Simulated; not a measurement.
# What r²SCAN and CCSD(T) cost for Si3H6F2

Si3H6F2 (SMILES F[SiH](F)[SiH2][SiH3]) has 11 atoms, and is taken here as neutral and with spin multiplicity 1. A run at the CCSD(T)/def2-SVP level (112 basis functions) took 16 s, on 2 threads of an AMD EPYC 7R43 (Zen 3). Every run below took under a minute.

Neighbour distances: Si–Si 2.34 to 2.35 Å, Si–F 1.62 to 1.63 Å, Si–H 1.48 to 1.49 Å. Single points, computed with an electronic-structure code. Each run used 2 threads of an AMD EPYC 7R43 (Zen 3).
- PBE0 (def2-SVPD, 166 functions; also forces): 8.7 s; energy −1070.91038 hartree, HOMO–LUMO gap 7.54 eV, dipole 2.00 D
- MP2 (def2-TZVPP, 272 functions; 17 frozen orbitals): 12 s; energy −1070.29056 hartree, correlation energy −0.86956 hartree
- CCSD(T) (def2-SVP, 112 functions; 17 frozen orbitals): 16 s; energy −1069.58271 hartree, correlation energy −0.73885 hartree

No ratio to PBE0/def2-SVPD is drawn for MP2/def2-TZVPP or CCSD(T)/def2-SVP, since the runs differ in settings.

Another geometry was used too. Neighbour distances: Si–Si 2.30 to 2.33 Å, Si–F 1.61 Å, Si–H 1.45 to 1.48 Å. Single point, run with an electronic-structure code. Settings: def2-SVP (112 functions); no search from other starts. r²SCAN-D4 took 2.1 s on 2 threads of an AMD EPYC 7R43 (Zen 3). Result: energy −1071.27478 hartree, HOMO–LUMO gap 6.15 eV.

The CCSD(T)/def2-SVP run was launched with `dft run input.yaml --threads 2 --pin off --max-ram 4350MiB --events-out events.jsonl --progress --plain --runs-dir runs`.

Each time is the wall time of a single run on a shared host, where other jobs can slow it. The times of the program are those of a development build of December 2026. Unless noted, its times include a search for a lower state from other starts. The results hold for the settings shown, and need not be converged.
